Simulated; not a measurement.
# The cost of calculations on LuAs

The system is a crystal of composition LuAs. A run at the HSE06 level (4 atoms, 6×6×4 k mesh) needed 2.1 min, on 2 threads of an Arm Neoverse V1.

Cell: 4 atoms, space group P6_3/mmc, edges of 3.992, 3.992 and 6.852 Å, angles of 90°, 90° and 120°, 23.64 Å³ per atom. Single points with forces and stress, computed with an electronic-structure code. Settings: no spin polarisation.

| Method | Basis | k mesh | Gap (eV) | Pressure (GPa) | Wall time | Hardware | Notes |
| --- | --- | --- | --- | --- | --- | --- | --- |
| PBE | PAW, 420 eV | 12×12×4 | none | 1.0 | 17 s | 2 threads, Arm Neoverse V1 | also bands on a path and fields on a grid |
| r²SCAN | PAW, 500 eV | 6×6×4 | none | 0.0 | 5.2 s | 4 threads, Arm Neoverse V1 |  |
| HSE06 | PAW, 420 eV | 6×6×4 | none | 1.3 | 2.1 min | 2 threads, Arm Neoverse V1 |  |

No ratio to PBE is drawn for r²SCAN or HSE06, since the runs differ in hardware or settings.

Starting cell: 4 atoms, space group P6_3/mmc, edges of 4.011, 4.011 and 6.886 Å, angles of 90°, 90° and 120°, 23.99 Å³ per atom. Relaxation of cell and atoms, computed with an electronic-structure code. Settings: plane waves to 500 eV with PAW; a 6×6×4 k mesh; no spin polarisation. r²SCAN took 56 s on 2 threads of an Arm Neoverse V1. Result: relaxed volume 23.64 Å³/atom, no gap.

The HSE06 run was launched with `dft run input.yaml --threads 2 --pin off --max-ram 2211MiB --backend cpu --events-out ev --progress --plain --runs-dir out`.

Each time is the wall time of a single run on a host shared with other jobs, which makes it rough. The times of the program are those of a development build of December 2026. The results hold for the settings shown, and need not be converged.
